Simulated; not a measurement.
# C5H12N2 at 2 levels of theory: results, times and hardware

C5H12N2 (SMILES CC1CCNN1C) has 19 atoms, and is taken here as neutral and with spin multiplicity 1. A run at the r²SCAN-D4/def2-SVP level (158 basis functions) took 2.1 s, on 4 threads of an Arm Neoverse V1. Every run below took under ten seconds.

Neighbour distances include: N–N 1.42 Å, C–N 1.45 to 1.47 Å, C–C 1.52 to 1.55 Å, N–H 1.02 Å. Single points, run with an electronic-structure code. Hardware for each run: 4 threads of an Arm Neoverse V1.
- r²SCAN-D4 (def2-SVP, 158 functions; no search from other starts): 2.1 s; energy −306.80287 hartree
- HF (STO-3G, 47 functions): 0.22 s; energy −301.50198 hartree

No cost ratio is given, since the runs differ in settings.

The r²SCAN-D4/def2-SVP run was launched with `dft run input.yaml --threads 4 --pin off --max-ram 7830MiB --events-out events.jsonl --progress --plain --runs-dir runs`.

Each time is the wall time of a single run on a host shared with other jobs, which makes it rough. The times of the program are those of a development build of December 2026. Unless noted, its times include a search for a lower state from other starts. The results hold for the settings shown, and need not be converged.
